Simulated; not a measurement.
TeSe2 at 9 levels of theory: results, times and hardware

TeSe2 has 3 atoms, and is taken here as neutral and with spin multiplicity 5, which need not be its ground state. A run at the RPA@PBE/def2-TZVP level (146 basis functions) finished in 3.9 s, on 4 threads of an Arm Neoverse V1, building on an earlier run. Every run below took under ten seconds.

Neighbour distances: Te–Se 2.68 Å, Se–Se 2.92 Å. Single points, computed with an electronic-structure code. Settings: def2-TZVP (146 functions); unrestricted; no search from other starts; core potential; started from an earlier run. Hardware for each run: 4 threads of an Arm Neoverse V1.

Method     Energy (hartree)  Correlation energy (hartree)  Wall time  Notes
LDA        −5063.86779       –                             1.1 s
PBE-D4     −5070.38022       –                             2.2 s
r²SCAN-D4  −5071.17664       –                             5.5 s
HF         −5066.65833       –                             3.6 s
B3LYP-D4   −5071.25361       –                             3.9 s
PBE0-D4    −5070.53513       –                             4.2 s
PBE-QIDH   −5069.71689       –                             8.0 s      22 frozen orbitals
MP2        −5067.59738       −0.93905                      3.9 s      22 frozen orbitals
RPA@PBE    −5067.93044       −1.33505                      3.9 s      22 frozen orbitals

No ratio to PBE-D4 is drawn for the higher levels, because of a start from an earlier run.

The RPA@PBE run was launched with:
    dft run in.yaml --threads 4 --pin off --events-out ev --progress --plain --max-ram 3916MiB

Each time is the wall time of a single run on a host shared with other jobs, which makes it rough. The program was a development build of December 2026, and later builds may differ in speed. Results belong to these settings; their convergence is not shown here.
